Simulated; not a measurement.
How long does CCSD(T) take for MoH4?

MoH4 has 5 atoms, and is taken here with a charge of +1 and with spin multiplicity 2. A run at the CCSD(T)/def2-TZVPP level (112 basis functions) took 9.5 s, on 4 threads of an Arm Neoverse V2, building on an earlier run.

Neighbour distances: Mo–H 1.69 Å. Single points, run with an electronic-structure code. Settings: unrestricted; core potential. Each run used 4 threads of an Arm Neoverse V2.

Method     Basis                       Energy (hartree)  Correlation energy (hartree)  Wall time  Notes
PBE-D4     def2-TZVP (64 functions)    −70.17029         –                             0.60 s     no search from other starts; started from an earlier run
r²SCAN-D4  def2-TZVP (64 functions)    −70.18047         –                             1.1 s      no search from other starts; started from an earlier run
PBE0-D4    def2-TZVP (64 functions)    −70.12680         –                             4.3 s
CCSD(T)    def2-TZVPP (112 functions)  −69.96318         −0.54148                      9.5 s      no frozen orbitals; no search from other starts; started from an earlier run

No ratio to PBE-D4/def2-TZVP is drawn for r²SCAN-D4/def2-TZVP, PBE0-D4/def2-TZVP or CCSD(T)/def2-TZVPP, because of different settings or a start from an earlier run. ⟨S²⟩ of the unrestricted determinant reaches 0.95, against 0.75 for a pure spin state.

The CCSD(T)/def2-TZVPP run was launched with:
    dft run in.yaml --threads 4 --pin off --events-out ev --progress --plain --max-ram 3916MiB

Times are wall-clock times, each measured once on a host shared with other jobs, which makes it rough. The times of the program are those of a development build of December 2026. Unless noted, its times include a search for a lower state from other starts. The results hold for the settings shown, and need not be converged.
